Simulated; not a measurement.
What PBE and HSE06 cost for SrI2

The system is a crystal of composition SrI2. A run at the HSE06 level (6 atoms, 2×2×4 k mesh) took 1.8 min, on 4 threads of an Arm Neoverse V1. Every run below took under five minutes.

Cell: 6 atoms, space group P4_2/mnm, edges of 7.722, 7.722 and 4.952 Å, angles of 90°, 49.21 Å³ per atom. Single points with forces and stress, run with an electronic-structure code. Settings: no spin polarisation.

Method  Basis        k mesh  Gap (eV)  Pressure (GPa)  Largest force (eV/Å)  Wall time  Hardware                                                 Notes
PBE     PAW, 420 eV  2×2×4   3.80      0.3             0.017                 9.2 s      4 threads, Intel Xeon at 2.5 GHz (Skylake/Cascade Lake)
r²SCAN  PAW, 500 eV  4×4×6   4.29      0.0             0.002                 20 s       4 threads, Arm Neoverse V1                               also bands on a path
HSE06   PAW, 420 eV  2×2×4   4.82      0.1             0.030                 1.8 min    4 threads, Arm Neoverse V1                               also bands on a path
PBE0    PAW, 420 eV  2×2×4   5.54      0.1             0.031                 1.7 min    4 threads, Arm Neoverse V1                               also bands on a path

No ratio to PBE is drawn for r²SCAN, HSE06 or PBE0, since the runs differ in hardware and settings. From PBE to HSE06 the gap goes from 3.80 to 4.82 eV.

Starting cell: 6 atoms, space group P4_2/mnm, edges of 7.757, 7.757 and 4.992 Å, angles of 90°, 50.06 Å³ per atom. Relaxations of cell and atoms, run with an electronic-structure code. Settings: a 4×4×6 k mesh; no spin polarisation. Each one ran with 4 threads of an Arm Neoverse V1.

Method  Basis        Relaxed volume (Å³/atom)  Gap (eV)  Wall time
PBEsol  PAW, 420 eV  47.18                     3.68      30 s
r²SCAN  PAW, 500 eV  49.21                     4.29      50 s

No cost ratio is given, since the runs differ in settings.

The HSE06 run was launched with:
    dft run input.yaml --threads 4 --pin off --max-ram 5529MiB --backend cpu --events-out ev --progress --plain --runs-dir out

Each time is the wall time of a single run on a host shared with other jobs, which makes it rough. The program was a development build of December 2026, and later builds may differ in speed. Gaps are read on the k mesh, which can miss the band edges. The results hold for the settings shown, and need not be converged.
